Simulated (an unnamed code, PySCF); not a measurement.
# Timings for C2H9NSi3: r²SCAN, CCSD(T) and more

C2H9NSi3 (SMILES C#C[SiH2]N([SiH3])[SiH3]) has 15 atoms, and is taken here as neutral and with spin multiplicity 1. A run at the CCSD(T)/def2-SVP level (141 basis functions) finished in 45 s in the unnamed code, on 2 threads of an Intel Xeon at 2.5 GHz (Skylake/Cascade Lake).

Neighbour distances include: Si–N 1.75 to 1.76 Å, Si–C 1.84 Å, C–C 1.22 Å, Si–H 1.49 Å. Single points, run with the unnamed code. Hardware for each run: 2 threads of an Intel Xeon at 2.5 GHz (Skylake/Cascade Lake).
- MP2 (def2-TZVPP, 345 functions; 18 frozen orbitals): 37 s; energy −1003.21599 hartree, correlation energy −0.88447 hartree
- CCSD(T) (def2-SVP, 141 functions; 18 frozen orbitals): 45 s; energy −1002.67749 hartree, correlation energy −0.81540 hartree

No cost ratio is given, since the runs differ in settings.

Another geometry was used too. Neighbour distances include: Si–N 1.74 to 1.75 Å, Si–C 1.85 Å, C–C 1.20 Å, Si–H 1.46 to 1.47 Å. TDDFT calculation with polarisability, computed with PySCF 2.14.0 (with in-house routines). Settings: def2-SVPD (204 functions); density fitting; PBE0 (6 singlets and 2 triplets). Result: lowest singlet excitation 5.79 eV, HOMO–LUMO gap 7.04 eV.

Neighbour distances include: Si–N 1.74 to 1.75 Å, Si–C 1.85 Å, C–C 1.20 Å, Si–H 1.46 to 1.47 Å. Single point, computed with the unnamed code. Settings: def2-SVP (141 functions); no search from other starts. r²SCAN-D4 took 1.6 s on 4 threads of an Arm Neoverse V2. Result: energy −1004.30623 hartree.

The CCSD(T)/def2-SVP run was launched with `dft run input.yaml --threads 2 --pin off --max-ram 5220MiB --events-out events.jsonl --progress --plain --runs-dir runs`.

Each time is the wall time of a single run on a shared host, where other jobs can slow it. The unnamed code was a development build of December 2026, and later builds may differ in speed. Unless noted, its times include a search for a lower state from other starts. The results hold for the settings shown, and need not be converged.
